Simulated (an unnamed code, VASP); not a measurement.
The cost of calculations on GaAl3Bi4

The system is a crystal of composition GaAl3Bi4. A relaxation of cell and atoms at the r²SCAN level (8 atoms, 6×8×6 k mesh) finished in 6.9 min in the unnamed code, on 2 threads of an Intel Xeon Platinum 8375C (Ice Lake).

Starting cell: 8 atoms, space group Pm, edges of 7.393, 4.486 and 7.750 Å, angles of 90°, 32.13 Å³ per atom. Relaxation of cell and atoms, computed with the unnamed code. Settings: plane waves to 500 eV with PAW; a 6×8×6 k mesh; no spin polarisation. r²SCAN took 6.9 min on 2 threads of an Intel Xeon Platinum 8375C (Ice Lake). Result: relaxed volume 32.22 Å³/atom, no gap.

Another cell: 8 atoms, space group Pm, edges of 7.368, 4.476 and 7.744 Å, angles of 90°, 31.93 Å³ per atom. Single point with forces, stress and fields on a grid, computed with VASP 6.6.1. Settings: plane waves to 520 eV with PAW (Al, Bi_d, Ga_d); a 6×8×6 k mesh; no spin polarisation; PBEsol. Result: no gap, pressure −0.1 GPa.

The r²SCAN run was launched with:
    dft run input.yaml --threads 2 --pin off --max-ram 5120MiB --backend cpu --events-out ev --progress --plain --runs-dir out

Times are wall-clock times, each measured once on a shared host, where other jobs can slow it. The times of the unnamed code are those of a development build of December 2026. Results belong to these settings; their convergence is not shown here.
